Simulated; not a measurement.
# GeS2: results and run times by method

The system is a crystal of composition GeS2. A run at the G₀W₀@PBE level (3 atoms, 4×4×4 k mesh) took 13 min, on 2 threads of an Intel Xeon at 2.5 GHz (Skylake/Cascade Lake).

Cell: 3 atoms, space group R-3m, edges of 6.298 Å, angles of 31.4°, 20.10 Å³ per atom. Single points, run with an electronic-structure code. Settings: no spin polarisation.

| Method | Basis | k mesh | Gap (eV) | Pressure (GPa) | Largest force (eV/Å) | Wall time | Hardware | Notes |
| --- | --- | --- | --- | --- | --- | --- | --- | --- |
| PBE | PAW, 420 eV | 6×6×6 | 0.44 | 3.3 | 0.213 | 1.5 s | 4 threads, Arm Neoverse N1 | also forces, stress and fields on a grid |
| r²SCAN | PAW, 500 eV | 8×8×8 | 0.69 | 0.8 | 0.048 | 6.0 s | 2 threads, Arm Neoverse V1 | also forces, stress and bands on a path |
| HSE06 | PAW, 420 eV | 4×4×4 | 1.30 | 0.2 | 0.371 | 16 s | 4 threads, Arm Neoverse N1 | also forces, stress and fields on a grid |
| HSE06 | PAW, 420 eV | 6×6×6 | 1.19 | −0.3 | 0.296 | 58 s | 4 threads, Arm Neoverse V2 | also forces, stress and bands on a path |
| G₀W₀@HSE06 | PAW, 420 eV | 4×4×4 | 1.65 | – | – | 7.8 min | 2 threads, Intel Xeon at 2.5 GHz (Skylake/Cascade Lake) | 226 empty bands; screening to 140 eV; contour deformation |
| G₀W₀@LDA | PAW, 420 eV | 4×4×4 | 1.16 | – | – | 4.2 min | 2 threads, Intel Xeon at 2.5 GHz (Skylake/Cascade Lake) | 226 empty bands; screening to 140 eV; contour deformation |
| G₀W₀@PBE | PAW, 420 eV | 4×4×4 | 1.26 | – | – | 13 min | 2 threads, Intel Xeon at 2.5 GHz (Skylake/Cascade Lake) | 416 empty bands; screening to 210 eV; contour deformation |

No ratio to PBE is drawn for the higher levels, since the runs differ in hardware or settings. From PBE to HSE06 (6×6×6 mesh) the gap goes from 0.44 to 1.19 eV. The 1.65 eV of G₀W₀@HSE06 is a quasiparticle gap; its starting point has 1.30 eV.

The G₀W₀@PBE run was launched with `dft run input.yaml --threads 2 --pin off --max-ram 3686MiB --backend cpu --events-out ev --progress --plain --runs-dir out`.

Times are wall-clock times, each measured once on a shared host, where other jobs can slow it. The times of the program are those of a development build of December 2026. Gaps are read on the k mesh, which can miss the band edges. Results belong to these settings; their convergence is not shown here.
